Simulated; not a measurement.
# The cost of calculations on WSiH3

WSiH3 has 5 atoms, and is taken here with a charge of +1 and with spin multiplicity 1. A run at the CCSDT(Q)/def2-SVP level (65 basis functions) finished in 99 s, on 1 thread of an AMD EPYC 9R45 (Zen 5). Every run below took under five minutes.

Neighbour distances: W–Si 3.28 Å, W–H 1.67 Å, Si–H 1.48 to 1.49 Å. The geometry need not be a minimum. Single points, run with an electronic-structure code. Settings: def2-SVP (65 functions); core potential. Each one ran with 1 thread of an AMD EPYC 9R45 (Zen 5).

| Method | Energy (hartree) | Correlation energy (hartree) | Wall time | Notes |
| --- | --- | --- | --- | --- |
| PBE | −357.65405 | – | 14 s | unrestricted |
| r²SCAN | −357.77768 | – | 24 s | unrestricted; also forces |
| HF | −356.54556 | – | 7.0 s | unrestricted |
| B3LYP | −357.82369 | – | 14 s | unrestricted |
| BHLYP | −357.65025 | – | 11 s | unrestricted |
| CAM-B3LYP | −357.71517 | – | 14 s | unrestricted |
| B2PLYP | −357.43169 | – | 16 s | 9 frozen orbitals; unrestricted |
| RPA@PBE | −356.90283 | −0.42251 | 9.0 s | 9 frozen orbitals; unrestricted |
| SC-NEVPT2(2,2) | −356.67235 | – | 7.0 s | frozen core |
| CCSD | −356.84878 | −0.36156 | 3.7 s | no frozen orbitals; no search from other starts |
| CCSDT(Q) | −356.74773 | −0.26050 | 99 s | 9 frozen orbitals |

On like hardware and at like settings, CCSDT(Q) took about 14 times as long as SC-NEVPT2(2,2). No ratio to SC-NEVPT2(2,2) is drawn for CCSD, since the runs differ in settings. ⟨S²⟩ of the unrestricted determinant reaches 1.97, against 0.00 for a pure spin state. The T1 diagnostic reaches 0.096, so coupled cluster is less dependable here than usual.

Another geometry was used too. Neighbour distances: W–Si 2.32 Å, W–H 1.67 Å, Si–H 1.48 to 1.49 Å. Single points, computed with an electronic-structure code. Settings: def2-SVP (65 functions); core potential. Hardware for each run: 1 thread of an Arm Neoverse V2.

| Method | Energy (hartree) | Correlation energy (hartree) | Wall time | Notes |
| --- | --- | --- | --- | --- |
| PBE | −357.72324 | – | 23 s | unrestricted |
| MP2 | −356.88475 | −0.35230 | 3.6 s | 5 frozen orbitals |

No cost ratio is given, since the runs differ in settings. ⟨S²⟩ of the unrestricted determinant reaches 1.46, against 0.00 for a pure spin state.

The CCSDT(Q) run was launched with `dft run in.yaml --threads 1 --pin off --events-out ev --progress --plain --max-ram 2393MiB`.

Each time is the wall time of a single run on a shared host, where other jobs can slow it. The times of the program are those of a development build of December 2026. Unless noted, its times include a search for a lower state from other starts. The results hold for the settings shown, and need not be converged.
